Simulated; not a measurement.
Timings for C4H7N: LDA, CCSD(T) and more

C4H7N (SMILES C=C=C(C)N) has 12 atoms, and is taken here as neutral and with spin multiplicity 1. A run at the CCSD(T)/def2-TZVPP level (253 basis functions) finished in 79 s, on 4 threads of an Intel Xeon Platinum 8581C (Emerald Rapids). Every run below took under five minutes.

Neighbour distances: C–N 1.40 Å, C–C 1.30 to 1.50 Å, N–H 1.01 Å, C–H 1.09 to 1.10 Å. Single points, computed with an electronic-structure code. Hardware for each run: 4 threads of an Intel Xeon Platinum 8581C (Emerald Rapids).

Method     Basis                       Energy (hartree)  Correlation energy (hartree)  HOMO–LUMO gap (eV)  Dipole (D)  Wall time  Notes
LDA        def2-TZVPP (253 functions)  −209.49486        –                             4.02                –           0.90 s
revPBE-D4  def2-TZVPP (253 functions)  −211.37848        –                             4.16                –           1.3 s
B97M-V     def2-TZVPP (253 functions)  −211.40724        –                             4.71                –           4.3 s
r²SCAN-D4  def2-TZVPP (253 functions)  −211.28412        –                             4.58                1.37        2.7 s      also forces
HSE06-D4   def2-TZVPP (253 functions)  −211.14666        –                             5.52                –           1.8 s
PBE0-D4    def2-TZVPP (253 functions)  −211.15930        –                             6.30                –           4.5 s
ωB97X-V    def2-TZVPP (253 functions)  −211.34304        –                             10.77               –           4.3 s
PBE-QIDH   def2-TZVPP (253 functions)  −211.11563        –                             –                   –           3.7 s      5 frozen orbitals
MP2        def2-QZVPP (495 functions)  −210.94040        −0.91676                      –                   –           17 s       5 frozen orbitals
RPA@PBE    def2-TZVPP (253 functions)  −211.37028        −1.40439                      –                   –           3.3 s      5 frozen orbitals
CCSD(T)    def2-TZVPP (253 functions)  −210.95316        −0.93913                      –                   –           79 s       5 frozen orbitals

With matching settings and hardware, PBE-QIDH/def2-TZVPP took about 2.9 times as long as revPBE-D4/def2-TZVPP, RPA@PBE/def2-TZVPP about 2.5 times and CCSD(T)/def2-TZVPP about 60 times. No ratio to revPBE-D4/def2-TZVPP is drawn for r²SCAN-D4/def2-TZVPP or MP2/def2-QZVPP, since the runs differ in settings.

The CCSD(T)/def2-TZVPP run was launched with:
    dft run in.yaml --threads 4 --pin off --events-out ev --progress --plain --max-ram 10444MiB

Times are wall-clock times, each measured once on a host shared with other jobs, which makes it rough. The program was a development build of December 2026, and later builds may differ in speed. Unless noted, its times include a search for a lower state from other starts. The results hold for the settings shown, and need not be converged.
